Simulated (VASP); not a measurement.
# What PBEsol and r²SCAN cost for NaGeTe3

The system is a crystal of composition NaGeTe3. A relaxation of cell and atoms at the r²SCAN level (5 atoms, 5×5×5 k mesh) finished in 20 min in VASP, with 1 MPI rank on an AMD EPYC (Zen 5).

Starting cell: 5 atoms, space group Pm-3m, edges of 4.430 Å, angles of 90°, 17.39 Å³ per atom. Relaxations of cell and atoms, run with VASP 6.6.1. Settings: no spin polarisation.

| Method | Basis | k mesh | Relaxed volume (Å³/atom) | Gap (eV) | Wall time | Hardware |
| --- | --- | --- | --- | --- | --- | --- |
| PBEsol | PAW (Ge_d, Na_pv, Te), 500 eV | 6×6×6 | 32.14 | none | 3.3 min | 1 MPI rank, AMD EPYC 9R14 (Zen 4) |
| r²SCAN | PAW (Ge_d, Na_pv, Te), 550 eV | 5×5×5 | 33.43 | none | 20 min | 1 MPI rank, AMD EPYC (Zen 5) |

No cost ratio is given, since the runs differ in hardware and settings. The time of r²SCAN includes a first relaxation with PBE, which took 2.9 min.

Each step of the r²SCAN run was launched with `mpirun -np 1 vasp_std > vasp.out`.

Each time is the wall time of a single run on a shared host, where other jobs can slow it. The results hold for the settings shown, and need not be converged.
